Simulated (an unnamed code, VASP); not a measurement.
# The cost of calculations on HfRh3

The system is a crystal of composition HfRh3. A run at the HSE06 level (4 atoms, 3×3×3 k mesh) took 9.3 min in VASP, with 1 MPI rank on an AMD EPYC 7R13 (Zen 3).

Starting cell: 4 atoms, space group Pm-3m, edges of 3.911 Å, angles of 90°, 14.96 Å³ per atom. Relaxations of cell and atoms, computed with the unnamed code. Settings: a 12×12×12 k mesh; no spin polarisation.
- PBE (plane waves to 420 eV with PAW; also fields on a grid): relaxed volume 15.36 Å³/atom, no gap
- r²SCAN (plane waves to 500 eV with PAW): relaxed volume 15.01 Å³/atom, no gap

Another cell: 4 atoms, space group Pm-3m, edges of 3.906 Å, angles of 90°, 14.90 Å³ per atom. Single point, computed with VASP 6.6.1. Settings: plane waves to 400 eV with PAW (Hf_pv, Rh_pv); a 3×3×3 k mesh; no spin polarisation. HSE06 took 9.3 min with 1 MPI rank on an AMD EPYC 7R13 (Zen 3). Result: no gap, pressure −1.3 GPa.

The time of HSE06 includes a first step with PBE, which took 7.3 s.

Each step of the HSE06 run was launched with `mpirun -np 1 vasp_std > vasp.out`.

Each time is the wall time of a single run on a host shared with other jobs, which makes it rough. The unnamed code was a development build of December 2026. The 3×3×3 mesh is coarse, and a denser one would cost more. Results belong to these settings; their convergence is not shown here.
